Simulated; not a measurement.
The cost of calculations on C3H3F

C3H3F has 7 atoms, and is taken here with a charge of +1 and with spin multiplicity 2. A run at the CCSD(T)/def2-TZVPP level (166 basis functions) took 2.5 min, on 2 threads of an Arm Neoverse V1. Every run below took under five minutes.

Neighbour distances: C–F 1.34 Å, C–C 1.30 Å, C–H 1.08 to 1.09 Å. Single points, run with an electronic-structure code. Settings: unrestricted. Each run used 2 threads of an Arm Neoverse V1.

Method     Basis                       Energy (hartree)  Correlation energy (hartree)  Wall time  Notes
PBE-D4     def2-TZVPP (166 functions)  −215.37241        –                             4.1 s
r²SCAN-D4  def2-TZVPP (166 functions)  −215.50334        –                             8.5 s
B3LYP-D4   def2-TZVPP (166 functions)  −215.62155        –                             4.5 s
PBE0-D4    def2-TZVPP (166 functions)  −215.37334        –                             4.8 s
ωB97M-V    def2-TZVPP (166 functions)  −215.53437        –                             17 s
B2PLYP     def2-TZVPP (166 functions)  −215.45114        –                             8.0 s      4 frozen orbitals
MP2        def2-QZVPP (318 functions)  −215.18994        −0.70868                      39 s       4 frozen orbitals
CCSD(T)    def2-TZVPP (166 functions)  −215.19302        −0.72098                      2.5 min    4 frozen orbitals

No ratio to PBE-D4/def2-TZVPP is drawn for the higher levels, because of different settings or searches for a lower state.

The CCSD(T)/def2-TZVPP run was launched with:
    dft run in.yaml --threads 2 --pin off --events-out ev --progress --plain --max-ram 4352MiB

Each time is the wall time of a single run on a host shared with other jobs, which makes it rough. The program was a development build of December 2026, and later builds may differ in speed. Unless noted, its times include a search for a lower state from other starts. Results belong to these settings; their convergence is not shown here.
